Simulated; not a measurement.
# How long does r²SCAN take for V3Ru?

The system is a crystal of composition V3Ru. A relaxation of cell and atoms at the r²SCAN level (4 atoms, 14×14×14 k mesh) finished in 1.8 min, on 1 thread of an Arm Neoverse V1. Every run below took under five minutes.

Starting cell: 4 atoms, space group Fm-3m, edges of 4.210 Å, angles of 60°, 13.19 Å³ per atom. Relaxations of cell and atoms, computed with an electronic-structure code. Settings: a 14×14×14 k mesh; no spin polarisation. Each one ran with 1 thread of an Arm Neoverse V1.

| Method | Basis | Relaxed volume (Å³/atom) | Gap (eV) | Wall time |
| --- | --- | --- | --- | --- |
| PBE | PAW, 420 eV | 13.35 | none | 39 s |
| r²SCAN | PAW, 500 eV | 13.13 | none | 1.8 min |

No cost ratio is given, since the runs differ in settings.

The r²SCAN run was launched with `dft run input.yaml --threads 1 --pin off --max-ram 2560MiB --backend cpu --events-out ev --progress --plain --runs-dir out`.

Each time is the wall time of a single run on a shared host, where other jobs can slow it. The program was a development build of December 2026, and later builds may differ in speed. The results hold for the settings shown, and need not be converged.
